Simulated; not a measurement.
How long does CCSD(T) take for SiNH5ClF?

SiNH5ClF has 9 atoms, and is taken here as neutral and with spin multiplicity 1. A run at the CCSD(T)/def2-TZVPP level (216 basis functions) took 51 s, on 4 threads of an Arm Neoverse V2. Every run below took under a minute.

Neighbour distances include: Si–Cl 2.50 Å, Si–F 1.88 Å, Si–N 1.69 Å, Cl–H 1.52 Å. The geometry comes from a search for a transition state. Single points, computed with an electronic-structure code. Each one ran with 4 threads of an Arm Neoverse V2.

Method     Basis                       Energy (hartree)  Correlation energy (hartree)  HOMO–LUMO gap (eV)  Wall time  Notes
LDA        def2-TZVPP (216 functions)  −903.68472        –                             –                   0.75 s
PBE-D4     def2-TZVPP (216 functions)  −906.94166        –                             –                   1.2 s
B97M-V     def2-TZVPP (216 functions)  −907.19351        –                             –                   4.9 s
r²SCAN-D4  def2-TZVPP (216 functions)  −907.31263        –                             –                   2.6 s
HF         STO-3G (33 functions)       −894.83366        –                             –                   0.10 s
B3LYP-D4   def2-TZVPP (216 functions)  −907.48834        –                             –                   1.7 s
PBE0-D4    def2-TZVPP (216 functions)  −907.00726        –                             7.88                1.8 s
ωB97M-V    def2-TZVPP (216 functions)  −907.33831        –                             –                   5.5 s
PBE-QIDH   def2-TZVPP (216 functions)  −906.81647        –                             –                   3.0 s      12 frozen orbitals
MP2        def2-QZVPP (404 functions)  −906.27897        −0.89767                      –                   10 s       12 frozen orbitals
RPA@PBE    def2-TZVPP (216 functions)  −906.62826        −1.33417                      –                   2.7 s      12 frozen orbitals
CCSD(T)    def2-TZVPP (216 functions)  −906.24482        −0.89329                      –                   51 s       12 frozen orbitals

On like hardware and at like settings, PBE-QIDH/def2-TZVPP took about 2.5 times as long as PBE-D4/def2-TZVPP, RPA@PBE/def2-TZVPP about 2.3 times and CCSD(T)/def2-TZVPP about 43 times. No ratio to PBE-D4/def2-TZVPP is drawn for MP2/def2-QZVPP, since the runs differ in settings.

The CCSD(T)/def2-TZVPP run was launched with:
    dft run in.yaml --threads 4 --pin off --events-out ev --progress --plain --max-ram 9574MiB

Each time is the wall time of a single run on a host shared with other jobs, which makes it rough. The program was a development build of December 2026, and later builds may differ in speed. Unless noted, its times include a search for a lower state from other starts. The results hold for the settings shown, and need not be converged.
